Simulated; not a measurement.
# The cost of calculations on CH2Cl2Si

CH2Cl2Si has 6 atoms, and is taken here as neutral and with spin multiplicity 1. A run at the B3LYP-D4/def2-TZVPP level (185 basis functions) finished in 2.9 s, on 2 threads of an Intel Xeon Platinum 8259CL (Cascade Lake). Every run below took under ten seconds.

Neighbour distances include: Cl–Cl 2.39 Å, Si–Cl 2.08 Å, Si–C 1.64 Å, Si–H 1.46 Å. Single points, computed with an electronic-structure code. Settings: def2-TZVPP (185 functions). Each one ran with 2 threads of an Intel Xeon Platinum 8259CL (Cascade Lake).
- PBE-D4: 2.7 s; energy −1248.53413 hartree
- r²SCAN-D4: 6.0 s; energy −1248.98319 hartree
- B3LYP-D4: 2.9 s; energy −1249.14689 hartree
- PBE0-D4: 3.2 s; energy −1248.60802 hartree, HOMO–LUMO gap 2.51 eV
- ωB97M-V: 8.0 s; energy −1248.97185 hartree

At the same numerical settings on the same kind of machine, r²SCAN-D4 took about 2.2 times as long as PBE-D4, and ωB97M-V about 3.0 times.

The B3LYP-D4 run was launched with `dft run in.yaml --threads 2 --pin off --events-out ev --progress --plain --max-ram 4352MiB`.

Times are wall-clock times, each measured once on a host shared with other jobs, which makes it rough. The program was a development build of December 2026, and later builds may differ in speed. Unless noted, its times include a search for a lower state from other starts. The results hold for the settings shown, and need not be converged.
